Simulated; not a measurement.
# How long does PBE0 take for C2H7BGa?

C2H7BGa has 11 atoms, and is taken here with a charge of +1 and with spin multiplicity 3, which need not be its ground state. A run at the PBE0/def2-TZVPD level (228 basis functions) needed 16 s, on 2 threads of an Arm Neoverse V2. Every run below took under a minute.

Neighbour distances: B–C 1.54 to 1.56 Å, C–H 1.10 to 1.11 Å, B–H 1.26 Å. No bond of normal length joins C2H7B and Ga, which come within 2.09 Å. Single point, run with an electronic-structure code. Settings: def2-TZVPD (228 functions); unrestricted. PBE0 took 16 s on 2 threads of an Arm Neoverse V2. Result: energy −2029.37290 hartree.

Another geometry was used too. Neighbour distances: B–C 1.54 to 1.55 Å, C–H 1.10 to 1.11 Å, B–H 1.27 Å. No bond of normal length joins C2H7B and Ga, which come within 2.05 Å. Single point, computed with an electronic-structure code. Settings: def2-SVP (109 functions); unrestricted; no search from other starts. r²SCAN-D4 took 4.2 s on 2 threads of an Arm Neoverse V2. Result: energy −2029.33099 hartree.

The PBE0/def2-TZVPD run was launched with `dft run input.yaml --threads 2 --pin off --max-ram 4350MiB --events-out events.jsonl --progress --plain --runs-dir runs`.

Times are wall-clock times, each measured once on a shared host, where other jobs can slow it. The program was a development build of December 2026, and later builds may differ in speed. Unless noted, its times include a search for a lower state from other starts. Results belong to these settings; their convergence is not shown here.
